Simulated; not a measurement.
# C8H21GeN3 at 2 levels of theory: results, times and hardware

C8H21GeN3 has 33 atoms, and is taken here with a charge of −1 and with spin multiplicity 2. A run at the PBE0-D4/def2-SVP level (291 basis functions) took 30 s, on 4 threads of an Arm Neoverse V1.

Neighbour distances include: Ge–N 1.85 Å, Ge–C 1.95 Å, C–N 1.44 to 1.45 Å, C–C 1.35 Å. Single points, computed with an electronic-structure code. Settings: def2-SVP (291 functions); unrestricted; no search from other starts. Hardware for each run: 4 threads of an Arm Neoverse V1.
- PBE-D4 (started from an earlier run): 20 s; energy −2557.12987 hartree
- PBE0-D4: 30 s; energy −2557.25060 hartree

No cost ratio is given, since the runs differ in settings. The highest filled level lies above zero in at least one run, where the extra charge is then held only by the finite basis.

The PBE0-D4 run was launched with `dft run in.yaml --threads 4 --pin off --events-out ev --progress --plain --max-ram 6963MiB`.

Times are wall-clock times, each measured once on a shared host, where other jobs can slow it. The times of the program are those of a development build of December 2026. The results hold for the settings shown, and need not be converged.
